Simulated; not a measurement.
# CH5BOSi: results and run times by method

CH5BOSi (SMILES O=BC[SiH3]) has 9 atoms, and is taken here as neutral and with spin multiplicity 1. A run at the CCSD(T)/def2-TZVP level (160 basis functions) needed 8.1 s, on 2 threads of an Intel Xeon 6975P-C (Granite Rapids). Every run below took under ten seconds.

Neighbour distances include: Si–C 1.90 Å, B–O 1.21 Å, B–C 1.53 Å, Si–H 1.49 Å. Single points, computed with an electronic-structure code. Each run used 2 threads of an Intel Xeon 6975P-C (Granite Rapids).

| Method | Basis | Energy (hartree) | Correlation energy (hartree) | HOMO–LUMO gap (eV) | Dipole (D) | Wall time | Notes |
| --- | --- | --- | --- | --- | --- | --- | --- |
| PBE0 | def2-TZVPD (202 functions) | −430.51173 | – | 8.96 | 3.76 | 2.5 s | also forces |
| CCSD(T) | def2-TZVP (160 functions) | −430.05808 | −0.66862 | – | – | 8.1 s | 8 frozen orbitals |

No ratio is drawn from the two times, since the runs differ in settings.

Another geometry was used too. Neighbour distances include: Si–C 1.91 Å, B–O 1.19 Å, B–C 1.54 Å, Si–H 1.46 to 1.47 Å. Single point, run with an electronic-structure code. Settings: def2-SVP (85 functions); no search from other starts. r²SCAN-D4 took 0.60 s on 2 threads of an Intel Xeon 6975P-C (Granite Rapids). Result: energy −430.43380 hartree.

The CCSD(T)/def2-TZVP run was launched with `dft run input.yaml --threads 2 --pin off --max-ram 4350MiB --events-out events.jsonl --progress --plain --runs-dir runs`.

Times are wall-clock times, each measured once on a host shared with other jobs, which makes it rough. The times of the program are those of a development build of December 2026. Unless noted, its times include a search for a lower state from other starts. The results hold for the settings shown, and need not be converged.
